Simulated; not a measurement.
# Timings for Si3N2H10Cl: PBE, CCSD(T) and more

Si3N2H10Cl has 16 atoms, and is taken here as neutral and with spin multiplicity 2. A run at the CCSD(T)/def2-TZVPP level (370 basis functions) finished in 64 s, on one NVIDIA H100 GPU and 4 threads of an AMD EPYC 7R13 (Zen 3).

Neighbour distances: Si–Cl 2.26 Å, Si–N 1.73 to 1.96 Å, Si–H 1.47 to 1.50 Å, N–H 1.01 to 1.02 Å. The geometry need not be a minimum. Single points, computed with an electronic-structure code. Settings: unrestricted.

| Method | Basis | Energy (hartree) | Correlation energy (hartree) | Wall time | Hardware | Notes |
| --- | --- | --- | --- | --- | --- | --- |
| LDA | def2-TZVPP (370 functions) | −1438.41394 | – | 15 s | 1 × NVIDIA H100 + 4 threads, AMD EPYC 7R13 (Zen 3) |  |
| PBE-D4 | def2-TZVPP (370 functions) | −1443.57236 | – | 15 s | 1 × NVIDIA H100 + 4 threads, AMD EPYC 7R13 (Zen 3) |  |
| B97M-V | def2-TZVPP (370 functions) | −1443.98572 | – | 13 s | 1 × NVIDIA H100 + 4 threads, AMD EPYC 7R13 (Zen 3) |  |
| r²SCAN-D4 | def2-TZVPP (370 functions) | −1444.17994 | – | 15 s | 1 × NVIDIA H100 + 4 threads, AMD EPYC 7R13 (Zen 3) |  |
| HF | STO-3G (56 functions) | −1424.72849 | – | 0.55 s | 4 threads, AMD EPYC 7R13 (Zen 3) |  |
| B3LYP-D4 | def2-TZVPP (370 functions) | −1444.45842 | – | 12 s | 1 × NVIDIA H100 + 4 threads, AMD EPYC 7R13 (Zen 3) |  |
| PBE0-D4 | def2-TZVPP (370 functions) | −1443.70770 | – | 11 s | 1 × NVIDIA H100 + 4 threads, AMD EPYC 7R13 (Zen 3) |  |
| ωB97M-V | def2-TZVPP (370 functions) | −1444.19867 | – | 12 s | 1 × NVIDIA H100 + 4 threads, AMD EPYC 7R13 (Zen 3) |  |
| PBE-QIDH | def2-TZVPP (370 functions) | −1443.34422 | – | 15 s | 1 × NVIDIA H100 + 4 threads, AMD EPYC 7R13 (Zen 3) | 22 frozen orbitals |
| MP2 | def2-QZVPP (694 functions) | −1442.30308 | −1.08239 | 12 s | 1 × NVIDIA H100 + 4 threads, AMD EPYC 7R13 (Zen 3) | 22 frozen orbitals |
| RPA@PBE | def2-TZVPP (370 functions) | −1442.83833 | −1.75580 | 13 s | 1 × NVIDIA H100 + 4 threads, AMD EPYC 7R13 (Zen 3) | 22 frozen orbitals |
| CCSD(T) | def2-TZVPP (370 functions) | −1442.30050 | −1.12583 | 64 s | 1 × NVIDIA H100 + 4 threads, AMD EPYC 7R13 (Zen 3) | 22 frozen orbitals |

No ratio to PBE-D4/def2-TZVPP is drawn for the higher levels, because of different settings or searches for a lower state.

The CCSD(T)/def2-TZVPP run was launched with `dft run in.yaml --threads 4 --pin off --events-out ev --progress --plain --max-ram 66560MiB --backend cuda --devices 0, --max-vram 37GiB`.

Times are wall-clock times, each measured once on a host shared with other jobs, which makes it rough. Other jobs may have used the GPU too. The program was a development build of December 2026, and later builds may differ in speed. Unless noted, its times include a search for a lower state from other starts. The results hold for the settings shown, and need not be converged.
